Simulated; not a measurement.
# How long does r²SCAN take for GdRh3C?

The system is a crystal of composition GdRh3C. A relaxation of cell and atoms at the r²SCAN level (5 atoms, 10×10×10 k mesh) took 4.0 min, on 1 thread of an Intel Xeon Platinum 8259CL (Cascade Lake).

Starting cell: 5 atoms, space group Pm-3m, edges of 4.170 Å, angles of 90°, 14.50 Å³ per atom. Relaxations of cell and atoms, run with an electronic-structure code. Further output: populations. Settings: a 10×10×10 k mesh; spin-polarised.

| Method | Basis | Relaxed volume (Å³/atom) | Gap (eV) | Net moment (μB) | Wall time | Hardware |
| --- | --- | --- | --- | --- | --- | --- |
| PBE | PAW, 420 eV | 14.69 | none | 7.01 | 27 s | 1 thread, AMD EPYC 9R45 (Zen 5) |
| r²SCAN | PAW, 500 eV | 14.46 | none | 7.01 | 4.0 min | 1 thread, Intel Xeon Platinum 8259CL (Cascade Lake) |

No cost ratio is given, since the runs differ in hardware and settings.

The r²SCAN run was launched with `dft run input.yaml --threads 1 --pin off --max-ram 2560MiB --backend cpu --events-out ev --progress --plain --runs-dir out`.

Times are wall-clock times, each measured once on a host shared with other jobs, which makes it rough. The program was a development build of December 2026, and later builds may differ in speed. With spin, its times can include a search for a lower state. Some runs may not have reached the lowest state. Results belong to these settings; their convergence is not shown here.
